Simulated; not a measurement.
# C3H5O at 6 levels of theory: results, times and hardware

C3H5O has 9 atoms, and is taken here with a charge of +1 and with spin multiplicity 1. A run at the CCSD(T)/def2-TZVPP level (194 basis functions) took 76 s, on 2 threads of an Arm Neoverse V1.

Neighbour distances: C–O 1.14 Å, C–C 1.36 Å, C–H 1.09 to 1.10 Å. No bond of normal length joins C2H4 and CHO, which come within 1.93 Å. Single points, computed with an electronic-structure code. Settings: def2-TZVPP (194 functions). Each run used 2 threads of an Arm Neoverse V1.

| Method | Energy (hartree) | Correlation energy (hartree) | HOMO–LUMO gap (eV) | Wall time | Notes |
| --- | --- | --- | --- | --- | --- |
| PBE-D4 | −192.02432 | – | – | 2.1 s |  |
| r²SCAN-D4 | −192.14510 | – | – | 4.4 s |  |
| B3LYP-D4 | −192.26585 | – | – | 2.8 s |  |
| PBE0-D4 | −192.02698 | – | 5.72 | 2.9 s |  |
| ωB97M-V | −192.16980 | – | – | 9.0 s |  |
| CCSD(T) | −191.86351 | −0.76352 | – | 76 s | 4 frozen orbitals |

At the same numerical settings on the same kind of machine, r²SCAN-D4 took about 2.1 times as long as PBE-D4, ωB97M-V about 4.3 times and CCSD(T) about 36 times.

The CCSD(T) run was launched with `dft run in.yaml --threads 2 --pin off --events-out ev --progress --plain --max-ram 4352MiB`.

Each time is the wall time of a single run on a shared host, where other jobs can slow it. The times of the program are those of a development build of December 2026. Unless noted, its times include a search for a lower state from other starts. The results hold for the settings shown, and need not be converged.
